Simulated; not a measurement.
# C4H9FO2Si: results and run times by method

C4H9FO2Si (SMILES C[SiH]1OCC(CF)O1) has 17 atoms, and is taken here as neutral and with spin multiplicity 1. A run at the CCSD(T)/def2-SVP level (161 basis functions) took 59 s, on 4 threads of an Arm Neoverse V2. Every run below took under a minute.

Neighbour distances include: Si–O 1.68 to 1.69 Å, Si–C 1.86 Å, C–F 1.39 Å, C–O 1.42 Å. Single points, computed with an electronic-structure code. Hardware for each run: 4 threads of an Arm Neoverse V2.

| Method | Basis | Energy (hartree) | Correlation energy (hartree) | Wall time | Notes |
| --- | --- | --- | --- | --- | --- |
| MP2 | def2-TZVPP (385 functions) | −696.58718 | −1.51024 | 12 s | 12 frozen orbitals |
| CCSD(T) | def2-SVP (161 functions) | −695.77609 | −1.29396 | 59 s | 12 frozen orbitals |

No ratio is drawn from the two times, since the runs differ in settings.

Another geometry was used too. Neighbour distances include: Si–O 1.64 to 1.65 Å, Si–C 1.89 Å, C–F 1.37 Å, C–O 1.40 Å. Single point, computed with an electronic-structure code. Settings: def2-SVP (161 functions); no search from other starts. r²SCAN-D4 took 2.1 s on 4 threads of an Arm Neoverse V2. Result: energy −697.05556 hartree.

The CCSD(T)/def2-SVP run was launched with `dft run input.yaml --threads 4 --pin off --max-ram 7830MiB --events-out events.jsonl --progress --plain --runs-dir runs`.

Times are wall-clock times, each measured once on a shared host, where other jobs can slow it. The program was a development build of December 2026, and later builds may differ in speed. Unless noted, its times include a search for a lower state from other starts. The results hold for the settings shown, and need not be converged.
